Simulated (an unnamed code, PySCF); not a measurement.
How long does CCSD(T) take for MoN2H3OCl?

MoN2H3OCl (SMILES [NH]=[Mo](=[NH])([OH])[Cl]) has 8 atoms, and is taken here as neutral and with spin multiplicity 1. A run at the CCSD(T)/def2-TZVPP level (233 basis functions) took 3.2 min in the unnamed code, on 4 threads of an Arm Neoverse V2.

Neighbour distances include: Mo–Cl 2.28 Å, Mo–O 1.88 Å, Mo–N 1.72 Å, O–H 0.96 Å. Single points, run with the unnamed code. Settings: core potential. Each one ran with 4 threads of an Arm Neoverse V2.

Method     Basis                       Energy (hartree)  Correlation energy (hartree)  HOMO–LUMO gap (eV)  Dipole (D)  Wall time  Notes
LDA        def2-TZVPP (233 functions)  −712.17012        –                             4.00                –           1.1 s
revPBE-D4  def2-TZVPP (233 functions)  −715.13484        –                             4.07                –           1.8 s
B97M-V     def2-TZVPP (233 functions)  −715.02277        –                             4.50                –           8.0 s
r²SCAN-D4  def2-TZVPP (233 functions)  −715.10284        –                             4.39                3.12        4.4 s      also forces
HSE06-D4   def2-TZVPP (233 functions)  −714.78767        –                             5.35                –           2.7 s
PBE0-D4    def2-TZVPP (233 functions)  −714.80449        –                             6.13                –           2.6 s
ωB97X-V    def2-TZVPP (233 functions)  −714.98291        –                             10.55               –           7.5 s
B2PLYP     def2-TZVPP (233 functions)  −714.84217        –                             –                   –           5.5 s      8 frozen orbitals
MP2        def2-QZVPP (412 functions)  −714.29936        −1.59109                      –                   –           14 s       8 frozen orbitals
RPA@PBE    def2-TZVPP (233 functions)  −714.70766        −2.10635                      –                   –           4.8 s      8 frozen orbitals
CCSD(T)    def2-TZVPP (233 functions)  −714.17813        −1.49665                      –                   –           3.2 min    8 frozen orbitals

On like hardware and at like settings, B2PLYP/def2-TZVPP took about 5.2 times as long as LDA/def2-TZVPP, RPA@PBE/def2-TZVPP about 4.6 times and CCSD(T)/def2-TZVPP about 180 times. No ratio to LDA/def2-TZVPP is drawn for r²SCAN-D4/def2-TZVPP or MP2/def2-QZVPP, since the runs differ in settings.

Neighbour distances include: Mo–Cl 2.28 Å, Mo–O 1.88 Å, Mo–N 1.72 Å, O–H 0.96 Å. Single points with forces, run with PySCF 2.14.0. Settings: def2-SVP (106 functions); core potential. Each one ran with 1 thread of an Intel Xeon at 2.7 GHz.

Method  Energy (hartree)  HOMO–LUMO gap (eV)  Dipole (D)
TPSS    −714.82493        4.24                3.23
HF      −712.25974        12.85               3.61
PBE0    −714.38760        6.20                3.33

The CCSD(T)/def2-TZVPP run was launched with:
    dft run in.yaml --threads 4 --pin off --events-out ev --progress --plain --max-ram 10444MiB

Times are wall-clock times, each measured once on a host shared with other jobs, which makes it rough. The unnamed code was a development build of December 2026, and later builds may differ in speed. Unless noted, its times include a search for a lower state from other starts. Results belong to these settings; their convergence is not shown here.
